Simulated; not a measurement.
# AlGeNH4: results and run times by method

AlGeNH4 has 7 atoms, and is taken here as neutral and with spin multiplicity 1. A run at the CCSD(T)/def2-TZVPP level (177 basis functions) needed 17 s, on 2 threads of an Intel Xeon 6975P-C (Granite Rapids). Every run below took under a minute.

Neighbour distances include: Ge–N 1.84 Å, Al–N 1.79 Å, Ge–H 1.61 Å, Al–H 1.58 Å. Single points, run with an electronic-structure code. Settings: def2-TZVPP (177 functions). Each one ran with 2 threads of an Intel Xeon 6975P-C (Granite Rapids).

| Method | Energy (hartree) | Correlation energy (hartree) | HOMO–LUMO gap (eV) | Wall time | Notes |
| --- | --- | --- | --- | --- | --- |
| PBE-D4 | −2376.10890 | – | – | 1.2 s |  |
| r²SCAN-D4 | −2376.55877 | – | – | 2.6 s |  |
| B3LYP-D4 | −2376.71640 | – | – | 1.6 s |  |
| PBE0-D4 | −2376.18635 | – | 4.57 | 1.9 s |  |
| ωB97M-V | −2376.47178 | – | – | 4.5 s |  |
| CCSD(T) | −2374.68568 | −0.57656 | – | 17 s | 15 frozen orbitals |

With matching settings and hardware, r²SCAN-D4 took about 2.1 times as long as PBE-D4, ωB97M-V about 3.8 times and CCSD(T) about 14 times.

The CCSD(T) run was launched with `dft run in.yaml --threads 2 --pin off --events-out ev --progress --plain --max-ram 4352MiB`.

Each time is the wall time of a single run on a host shared with other jobs, which makes it rough. The program was a development build of December 2026, and later builds may differ in speed. Unless noted, its times include a search for a lower state from other starts. The results hold for the settings shown, and need not be converged.
